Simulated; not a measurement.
# The cost of calculations on BGeN

BGeN has 3 atoms, and is taken here as neutral and with spin multiplicity 3, which need not be its ground state. A run at the CCSDT(Q)/cc-pVTZ level (103 basis functions) took 57 s, on one NVIDIA H100 GPU and 2 threads of an AMD EPYC 7R13 (Zen 3). Every run below took under a minute.

Neighbour distances: Ge–N 1.68 Å, B–Ge 1.91 Å. Single points, computed with an electronic-structure code.

| Method | Basis | Energy (hartree) | Correlation energy (hartree) | Wall time | Hardware | Notes |
| --- | --- | --- | --- | --- | --- | --- |
| PBE | cc-pVTZ (103 functions) | −2155.99513 | – | 5.5 s | 1 × NVIDIA H100 + 2 threads, AMD EPYC 7R13 (Zen 3) | unrestricted |
| B97M-V | cc-pVTZ (103 functions) | −2156.01072 | – | 7.5 s | 1 × NVIDIA H100 + 2 threads, AMD EPYC 7R13 (Zen 3) | unrestricted |
| r²SCAN | cc-pVTZ (103 functions) | −2156.35220 | – | 5.0 s | 1 × NVIDIA H100 + 2 threads, AMD EPYC 7R13 (Zen 3) | unrestricted |
| HF | cc-pVTZ (103 functions) | −2154.32943 | – | 24 s | 1 thread, AMD EPYC 7R13 (Zen 3) | unrestricted |
| B3LYP | cc-pVTZ (103 functions) | −2156.44083 | – | 5.5 s | 1 × NVIDIA H100 + 2 threads, AMD EPYC 7R13 (Zen 3) | unrestricted |
| PBE0 | cc-pVTZ (103 functions) | −2156.03081 | – | 5.5 s | 1 × NVIDIA H100 + 2 threads, AMD EPYC 7R13 (Zen 3) | unrestricted |
| ωB97M-V | cc-pVTZ (103 functions) | −2156.23857 | – | 5.5 s | 1 × NVIDIA H100 + 2 threads, AMD EPYC 7R13 (Zen 3) | unrestricted |
| B2PLYP | cc-pVTZ (103 functions) | −2155.91080 | – | 8.0 s | 1 × NVIDIA H100 + 2 threads, AMD EPYC 7R13 (Zen 3) | 16 frozen orbitals; unrestricted |
| MP2 | 6-31G* (65 functions) | −2154.19384 | −0.21803 | 42 s | 1 thread, Intel Xeon at 2.5 GHz | 16 frozen orbitals; unrestricted |
| RPA@PBE | cc-pVTZ (103 functions) | −2154.86184 | −0.64180 | 13 s | 1 × NVIDIA H100 + 2 threads, AMD EPYC 7R13 (Zen 3) | 16 frozen orbitals; unrestricted |
| SC-NEVPT2(4,6) | cc-pVDZ (55 functions) | −2154.49936 | – | 10 s | 1 thread, Intel Xeon at 2.5 GHz | frozen core; restricted open-shell; no search from other starts |
| CCSD(T) | cc-pVTZ (103 functions) | −2154.69028 | −0.36631 | 21 s | 1 × NVIDIA H100 + 2 threads, AMD EPYC 7R13 (Zen 3) | 16 frozen orbitals; unrestricted |
| CCSDT(Q) | cc-pVTZ (103 functions) | −2154.70310 | −0.42749 | 57 s | 1 × NVIDIA H100 + 2 threads, AMD EPYC 7R13 (Zen 3) | 16 frozen orbitals; restricted open-shell |

No ratio to PBE/cc-pVTZ is drawn for the higher levels, because of different hardware or settings or searches for a lower state. Some correlated runs don't start from the lowest Hartree–Fock determinant. ⟨S²⟩ of the unrestricted determinant reaches 3.19, against 2.00 for a pure spin state. The T1 diagnostic reaches 0.086, so coupled cluster is less dependable here than usual.

The CCSDT(Q)/cc-pVTZ run was launched with `dft run in.yaml --threads 2 --pin off --events-out ev --progress --plain --max-ram 24576MiB --backend cuda --devices 0, --max-vram 18GiB`.

Times are wall-clock times, each measured once on a shared host, where other jobs can slow it. Other jobs may have used the GPU too. The times of the program are those of a development build of December 2026. Unless noted, its times include a search for a lower state from other starts. The results hold for the settings shown, and need not be converged.
